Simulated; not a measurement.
# Timings for AlSiH4OClF: HF and r²SCAN

AlSiH4OClF has 9 atoms, and is taken here with a charge of +1 and with spin multiplicity 1. A run at the r²SCAN-D4/def2-SVP level (102 basis functions) took 7.8 s, on 1 thread of an Intel Xeon at 2.5 GHz (Skylake/Cascade Lake). Every run below took under ten seconds.

Neighbour distances include: Si–Cl 2.09 Å, Al–Cl 2.28 Å, Al–F 1.63 Å, Si–O 1.70 Å. Single points, run with an electronic-structure code. Each run used 1 thread of an Intel Xeon at 2.5 GHz (Skylake/Cascade Lake).
- r²SCAN-D4 (def2-SVP, 102 functions; no search from other starts): 7.8 s; energy −1168.89682 hartree, HOMO–LUMO gap 6.11 eV
- HF (STO-3G, 41 functions): 1.2 s; energy −1153.44296 hartree

No cost ratio is given, since the runs differ in settings.

The r²SCAN-D4/def2-SVP run was launched with `dft run input.yaml --threads 1 --pin off --max-ram 2610MiB --events-out events.jsonl --progress --plain --runs-dir runs`.

Times are wall-clock times, each measured once on a host shared with other jobs, which makes it rough. The times of the program are those of a development build of December 2026. Unless noted, its times include a search for a lower state from other starts. The results hold for the settings shown, and need not be converged.
